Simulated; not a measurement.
# The cost of calculations on CH4NSi

CH4NSi has 7 atoms, and is taken here as neutral and with spin multiplicity 2. A run at the CCSD(T)/def2-TZVPP level (160 basis functions) finished in 70 s, on 2 threads of an Arm Neoverse V1. Every run below took under five minutes.

Neighbour distances: Si–N 1.71 Å, Si–C 1.84 Å, N–H 1.01 Å, C–H 1.09 Å. Single points, computed with an electronic-structure code. Settings: def2-TZVPP (160 functions); unrestricted. Hardware for each run: 2 threads of an Arm Neoverse V1.

| Method | Energy (hartree) | Correlation energy (hartree) | Wall time | Notes |
| --- | --- | --- | --- | --- |
| PBE-D4 | −384.47736 | – | 3.4 s |  |
| r²SCAN-D4 | −384.66331 | – | 8.0 s |  |
| B3LYP-D4 | −384.77792 | – | 4.2 s |  |
| PBE0-D4 | −384.51068 | – | 4.3 s |  |
| ωB97M-V | −384.68050 | – | 12 s |  |
| CCSD(T) | −384.09984 | −0.51386 | 70 s | 7 frozen orbitals |

No ratio to PBE-D4 is drawn for the higher levels, because of different settings or searches for a lower state. ⟨S²⟩ of the unrestricted determinant reaches 0.92, against 0.75 for a pure spin state.

The CCSD(T) run was launched with `dft run in.yaml --threads 2 --pin off --events-out ev --progress --plain --max-ram 4352MiB`.

Times are wall-clock times, each measured once on a shared host, where other jobs can slow it. The program was a development build of December 2026, and later builds may differ in speed. Unless noted, its times include a search for a lower state from other starts. The results hold for the settings shown, and need not be converged.
